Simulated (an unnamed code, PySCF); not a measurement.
# How long does CCSD(T) take for C5H5FN2S?

C5H5FN2S (SMILES CC(=S)c1nc[nH]c1F) has 14 atoms, and is taken here as neutral and with spin multiplicity 1. A run at the CCSD(T)/def2-SVP level (155 basis functions) finished in 60 s in the unnamed code, on 4 threads of an Arm Neoverse V1.

Neighbour distances include: C–S 1.64 Å, C–F 1.30 Å, C–N 1.30 to 1.38 Å, C–C 1.39 to 1.50 Å. Single points, computed with the unnamed code. Each one ran with 4 threads of an Arm Neoverse V1.

| Method | Basis | Energy (hartree) | Correlation energy (hartree) | Wall time | Notes |
| --- | --- | --- | --- | --- | --- |
| MP2 | def2-TZVPP (360 functions) | −799.86089 | −1.60942 | 16 s | 13 frozen orbitals |
| CCSD(T) | def2-SVP (155 functions) | −799.03917 | −1.38600 | 60 s | 13 frozen orbitals |

No ratio is drawn from the two times, since the runs differ in settings.

Another geometry was used too. Neighbour distances include: C–S 1.63 Å, C–F 1.32 Å, C–N 1.29 to 1.38 Å, C–C 1.38 to 1.49 Å. NMR calculation with field gradients and a triplet excitation, run with PySCF 2.14.0 (with in-house routines). Settings: IGLO-II (241 functions); density fitting; PBE0. Result: mean C shielding 49.4 ppm, mean H shielding 27.14 ppm, HOMO–LUMO gap 4.02 eV.

Neighbour distances include: C–S 1.63 Å, C–F 1.32 Å, C–N 1.29 to 1.38 Å, C–C 1.38 to 1.49 Å. Single point, computed with the unnamed code. Settings: def2-SVP (155 functions); no search from other starts. r²SCAN-D4 took 2.7 s on 4 threads of an Arm Neoverse V1. Result: energy −800.40149 hartree.

The CCSD(T)/def2-SVP run was launched with `dft run input.yaml --threads 4 --pin off --max-ram 7830MiB --events-out events.jsonl --progress --plain --runs-dir runs`.

Times are wall-clock times, each measured once on a host shared with other jobs, which makes it rough. The times of the unnamed code are those of a development build of December 2026. Unless noted, its times include a search for a lower state from other starts. The results hold for the settings shown, and need not be converged.
